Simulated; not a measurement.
# What PBE and RPA@PBE cost for Mn2O2

Mn2O2 has 4 atoms, and is taken here as neutral and with spin multiplicity 1. A run at the RPA@PBE/def2-TZVP level (152 basis functions) took 15 s, on 4 threads of an Arm Neoverse V2, building on an earlier run. Every run below took under a minute.

Neighbour distances: Mn–Mn 1.84 Å, Mn–O 1.57 to 1.77 Å. Single points, computed with an electronic-structure code. Settings: no search from other starts. Each one ran with 4 threads of an Arm Neoverse V2.

| Method | Basis | Energy (hartree) | Correlation energy (hartree) | HOMO–LUMO gap (eV) | Wall time | Notes |
| --- | --- | --- | --- | --- | --- | --- |
| LDA | def2-TZVP (152 functions) | −2446.76556 | – | 0.00 | 1.1 s | started from an earlier run |
| PBE-D4 | def2-TZVP (152 functions) | −2451.87393 | – | 0.09 | 1.9 s | started from an earlier run |
| r²SCAN-D4 | def2-TZVP (152 functions) | −2452.29866 | – | 0.46 | 4.4 s | started from an earlier run |
| HF | 6-31G (72 functions) | −2448.39893 | – | 9.27 | 1.0 s |  |
| B3LYP-D4 | 6-31G (72 functions) | −2452.01454 | – | 2.71 | 2.3 s |  |
| CAM-B3LYP-D4 | def2-TZVP (152 functions) | −2452.38244 | – | 5.89 | 8.0 s | started from an earlier run |
| PBE0-D4 | def2-TZVP (152 functions) | −2451.71405 | – | 3.30 | 7.5 s | started from an earlier run |
| MP2 | def2-TZVP (152 functions) | −2450.38402 | −1.59554 | – | 16 s | 12 frozen orbitals; started from an earlier run |
| RPA@PBE | def2-TZVP (152 functions) | −2451.07008 | −2.73448 | – | 15 s | 12 frozen orbitals; started from an earlier run |

At the same numerical settings on the same kind of machine, B3LYP-D4/6-31G took about 2.3 times as long as HF/6-31G. No ratio to HF/6-31G is drawn for the other higher levels, since the runs differ in settings.

The RPA@PBE/def2-TZVP run was launched with `dft run in.yaml --threads 4 --pin off --events-out ev --progress --plain --max-ram 3916MiB`.

Times are wall-clock times, each measured once on a shared host, where other jobs can slow it. The times of the program are those of a development build of December 2026. Results belong to these settings; their convergence is not shown here.
